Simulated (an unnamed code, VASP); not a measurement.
# The cost of calculations on RbCdI3

The system is a crystal of composition RbCdI3. A run at the HSE06 level (5 atoms, 4×4×4 k mesh) finished in 38 min in VASP, with 4 MPI ranks on an Intel Xeon Platinum 8375C (Ice Lake).

Cell: 5 atoms, space group Pm-3m, edges of 6.040 Å, angles of 90°, 44.07 Å³ per atom. Single points, computed with VASP 6.6.1. Settings: a 4×4×4 k mesh; no spin polarisation.

| Method | Basis | Gap (eV) | Pressure (GPa) | Wall time | Hardware | Notes |
| --- | --- | --- | --- | --- | --- | --- |
| PBE | PAW (Cd, I, Rb_sv), 500 eV | none | −0.2 | 42 s | 1 MPI rank, Intel Xeon | also fields on a grid |
| r²SCAN | PAW (Cd, I, Rb_sv), 520 eV | 0.11 | −0.8 | 2.4 min | 1 MPI rank, Intel Xeon Platinum 8488C (Sapphire Rapids) |  |
| HSE06 | PAW (Cd, I, Rb_sv), 400 eV | 0.51 | −0.8 | 38 min | 4 MPI ranks, Intel Xeon Platinum 8375C (Ice Lake) |  |

No ratio to PBE is drawn for r²SCAN or HSE06, since the runs differ in hardware and settings. The times of r²SCAN and HSE06 include a first step with PBE, which took 43 s and 19 s. A busy host probably lengthened the run of r²SCAN.

Starting cell: 5 atoms, space group Pm-3m, edges of 5.873 Å, angles of 90°, 40.52 Å³ per atom. Relaxation of cell and atoms, computed with the unnamed code. Settings: plane waves to 500 eV with PAW; a 4×4×4 k mesh; no spin polarisation; r²SCAN+rVV10. Result: relaxed volume 41.00 Å³/atom, gap 0.20 eV.

Each step of the HSE06 run was launched with `mpirun -np 4 vasp_std > vasp.out`.

Times are wall-clock times, each measured once on a host shared with other jobs, which makes it rough. Gaps are read on the k mesh, which can miss the band edges. The results hold for the settings shown, and need not be converged.
